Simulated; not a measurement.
# C2H6BFS at 11 levels of theory: results, times and hardware

C2H6BFS (SMILES CSB(C)F) has 11 atoms, and is taken here as neutral and with spin multiplicity 1. A run at the CCSD(T)/def2-TZVPP level (250 basis functions) finished in 77 s, on 4 threads of an Intel Xeon Platinum 8488C (Sapphire Rapids). Every run below took under five minutes.

Neighbour distances include: C–S 1.81 Å, B–S 1.80 Å, B–F 1.34 Å, B–C 1.56 Å. Single points, run with an electronic-structure code. Hardware for each run: 4 threads of an Intel Xeon Platinum 8488C (Sapphire Rapids).

| Method | Basis | Energy (hartree) | Correlation energy (hartree) | HOMO–LUMO gap (eV) | Dipole (D) | Wall time | Notes |
| --- | --- | --- | --- | --- | --- | --- | --- |
| LDA | def2-TZVPP (250 functions) | −599.85453 | – | 5.04 | – | 1.1 s |  |
| BLYP-D4 | def2-TZVPP (250 functions) | −602.84768 | – | 5.16 | – | 1.5 s |  |
| B97M-V | def2-TZVPP (250 functions) | −602.78280 | – | 5.89 | – | 4.5 s |  |
| r²SCAN-D4 | def2-TZVPP (250 functions) | −602.77070 | – | 5.76 | 2.73 | 2.8 s | also forces |
| CAM-B3LYP-D4 | def2-TZVPP (250 functions) | −602.83395 | – | 9.76 | – | 2.7 s |  |
| HSE06-D4 | def2-TZVPP (250 functions) | −602.52224 | – | 6.54 | – | 2.5 s |  |
| PBE0-D4 | def2-TZVPP (250 functions) | −602.54102 | – | 7.32 | – | 2.2 s |  |
| PBE-QIDH | def2-TZVPP (250 functions) | −602.42354 | – | – | – | 3.7 s | 9 frozen orbitals |
| MP2 | def2-QZVPP (478 functions) | −602.04312 | −0.94372 | – | – | 15 s | 9 frozen orbitals |
| RPA@PBE | def2-TZVPP (250 functions) | −602.46163 | −1.43836 | – | – | 9.5 s | 9 frozen orbitals |
| CCSD(T) | def2-TZVPP (250 functions) | −602.03553 | −0.95654 | – | – | 77 s | 9 frozen orbitals |

With matching settings and hardware, PBE-QIDH/def2-TZVPP took about 3.5 times as long as LDA/def2-TZVPP, RPA@PBE/def2-TZVPP about 9.1 times and CCSD(T)/def2-TZVPP about 73 times. No ratio to LDA/def2-TZVPP is drawn for r²SCAN-D4/def2-TZVPP or MP2/def2-QZVPP, since the runs differ in settings.

The CCSD(T)/def2-TZVPP run was launched with `dft run in.yaml --threads 4 --pin off --events-out ev --progress --plain --max-ram 10444MiB`.

Each time is the wall time of a single run on a shared host, where other jobs can slow it. The program was a development build of December 2026, and later builds may differ in speed. Unless noted, its times include a search for a lower state from other starts. The results hold for the settings shown, and need not be converged.
